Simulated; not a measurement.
# How long does B3LYP take for GeNH5Cl2?

GeNH5Cl2 has 9 atoms, and is taken here as neutral and with spin multiplicity 1. A geometry optimisation at the B3LYP-D4/def2-SVP level (107 basis functions) took 34 s, on 2 threads of an Arm Neoverse V1. Every run below took under five minutes.

Neighbour distances at the start include: Ge–Cl 2.17 to 2.18 Å, Ge–N 1.88 Å, Ge–H 1.53 Å, N–H 1.02 Å. No bond of normal length joins GeNH3Cl2 and H2, which come within 2.22 Å. Geometry optimisation, run with an electronic-structure code. Settings: def2-SVP (107 functions). B3LYP-D4 took 34 s on 2 threads of an Arm Neoverse V1. Result: energy −3054.72443 hartree, dipole 1.83 D.

Neighbour distances at the start include: Ge–Cl 2.16 Å, Ge–N 1.87 Å, Ge–H 1.52 Å, N–H 1.02 Å. No bond of normal length joins GeNH3Cl2 and H2, which come within 2.24 Å. Geometry optimisation, computed with an electronic-structure code. Settings: def2-SVP (107 functions). PBE0-D4 took 91 s on 2 threads of an Arm Neoverse V2. Result: energy −3054.01476 hartree, dipole 2.26 D.

The B3LYP-D4 run was launched with `dft run input.yaml --threads 2 --pin off --max-ram 3072MiB --backend cpu --events-out ev --progress --plain --runs-dir out`.

Times are wall-clock times, each measured once on a host shared with other jobs, which makes it rough. The program was a development build of December 2026, and later builds may differ in speed. Unless noted, its times include a search for a lower state from other starts. The results hold for the settings shown, and need not be converged.
